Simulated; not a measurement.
# CH3ClSeSi at 2 levels of theory: results, times and hardware

CH3ClSeSi has 7 atoms, and is taken here with a charge of +1 and with spin multiplicity 2. A run at the B3LYP/6-31G* level (94 basis functions) took 30 s, on 1 thread of an Arm Neoverse V2. Every run below took under a minute.

Neighbour distances include: Si–Se 2.21 Å, C–Se 2.04 Å, Si–Cl 2.04 Å, Si–C 1.83 Å. Single points, computed with an electronic-structure code. Settings: unrestricted. Each run used 1 thread of an Arm Neoverse V2.

| Method | Basis | Energy (hartree) | Wall time |
| --- | --- | --- | --- |
| HF | STO-3G (44 functions) | −3152.71543 | 1.2 s |
| B3LYP | 6-31G* (94 functions) | −3190.61369 | 30 s |

No cost ratio is given, since the runs differ in settings.

The B3LYP/6-31G* run was launched with `dft run in.yaml --threads 1 --pin off --max-ram 2610MiB --events-out events.jsonl --progress --plain --runs-dir runs`.

Times are wall-clock times, each measured once on a host shared with other jobs, which makes it rough. The program was a development build of December 2026, and later builds may differ in speed. Unless noted, its times include a search for a lower state from other starts. Results belong to these settings; their convergence is not shown here.
